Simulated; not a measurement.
Timings for C4H7NOS: r²SCAN, CCSD(T) and more

C4H7NOS (SMILES CCC(=S)NC=O) has 14 atoms, and is taken here as neutral and with spin multiplicity 1. A run at the CCSD(T)/def2-SVP level (137 basis functions) took 26 s, on 4 threads of an Arm Neoverse V1. Every run below took under a minute.

Neighbour distances include: C–S 1.65 Å, C–O 1.21 Å, C–N 1.39 Å, C–C 1.50 to 1.52 Å. Single points, computed with an electronic-structure code. Each one ran with 4 threads of an Arm Neoverse V1.

Method   Basis                       Energy (hartree)  Correlation energy (hartree)  Wall time  Notes
MP2      def2-TZVPP (326 functions)  −683.78327        −1.26878                      8.4 s      11 frozen orbitals
CCSD(T)  def2-SVP (137 functions)    −683.16756        −1.11433                      26 s       11 frozen orbitals

No cost ratio is given, since the runs differ in settings.

Another geometry was used too. Neighbour distances include: C–S 1.63 Å, C–O 1.20 Å, C–N 1.37 to 1.38 Å, C–C 1.49 to 1.52 Å. Single point, run with an electronic-structure code. Settings: def2-SVP (137 functions); no search from other starts. r²SCAN-D4 took 1.9 s on 4 threads of an Arm Neoverse V1. Result: energy −684.29502 hartree.

The CCSD(T)/def2-SVP run was launched with:
    dft run input.yaml --threads 4 --pin off --max-ram 7830MiB --events-out events.jsonl --progress --plain --runs-dir runs

Times are wall-clock times, each measured once on a host shared with other jobs, which makes it rough. The times of the program are those of a development build of December 2026. Unless noted, its times include a search for a lower state from other starts. The results hold for the settings shown, and need not be converged.
